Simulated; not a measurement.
# How long does r²SCAN take for Al2H2Br2F2?

Al2H2Br2F2 has 8 atoms, and is taken here as neutral and with spin multiplicity 1. A run at the r²SCAN-D4/def2-SVP level (138 basis functions) took 3.6 s, on 2 threads of an Arm Neoverse V1. Every run below took under ten seconds.

Neighbour distances: Al–Br 2.22 to 2.44 Å, Al–Al 2.75 Å, Al–F 1.64 Å, Al–H 1.51 to 1.87 Å. Single points, run with an electronic-structure code. Hardware for each run: 2 threads of an Arm Neoverse V1.
- r²SCAN-D4 (def2-SVP, 138 functions; no search from other starts): 3.6 s; energy −5833.27922 hartree, HOMO–LUMO gap 6.48 eV
- HF (STO-3G, 66 functions): 0.52 s; energy −5764.86432 hartree

No cost ratio is given, since the runs differ in settings.

The r²SCAN-D4/def2-SVP run was launched with `dft run input.yaml --threads 2 --pin off --max-ram 6090MiB --events-out events.jsonl --progress --plain --runs-dir runs`.

Each time is the wall time of a single run on a shared host, where other jobs can slow it. The program was a development build of December 2026, and later builds may differ in speed. Unless noted, its times include a search for a lower state from other starts. The results hold for the settings shown, and need not be converged.
